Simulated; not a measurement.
# How long does PBE0 take for C2H4BBr?

C2H4BBr has 8 atoms, and is taken here with a charge of −1 and with spin multiplicity 2. A run at the PBE0/def2-TZVPD level (204 basis functions) took 6.3 s, on 2 threads of an Arm Neoverse V1. Every run below took under a minute.

Neighbour distances include: B–Br 1.91 Å, C–C 1.34 Å, B–C 1.53 Å, C–H 1.09 Å. Single point with forces, computed with an electronic-structure code. Settings: pcseg-2 (189 functions); unrestricted. r²SCAN50-D3(BJ) took 48 s on 2 threads of an Intel Xeon Platinum 8259CL (Cascade Lake). Result: energy −2677.61825 hartree.

Another geometry was used too. Neighbour distances include: B–Br 1.93 Å, C–C 1.35 Å, B–C 1.53 Å, C–H 1.09 Å. Single point, computed with an electronic-structure code. Settings: def2-TZVPD (204 functions); unrestricted; no search from other starts. PBE0 took 6.3 s on 2 threads of an Arm Neoverse V1. Result: energy −2677.25331 hartree.

The PBE0/def2-TZVPD run was launched with `dft run input.yaml --threads 2 --pin off --max-ram 4350MiB --events-out events.jsonl --progress --plain --runs-dir runs`.

Times are wall-clock times, each measured once on a shared host, where other jobs can slow it. The times of the program are those of a development build of December 2026. Unless noted, its times include a search for a lower state from other starts. The results hold for the settings shown, and need not be converged.
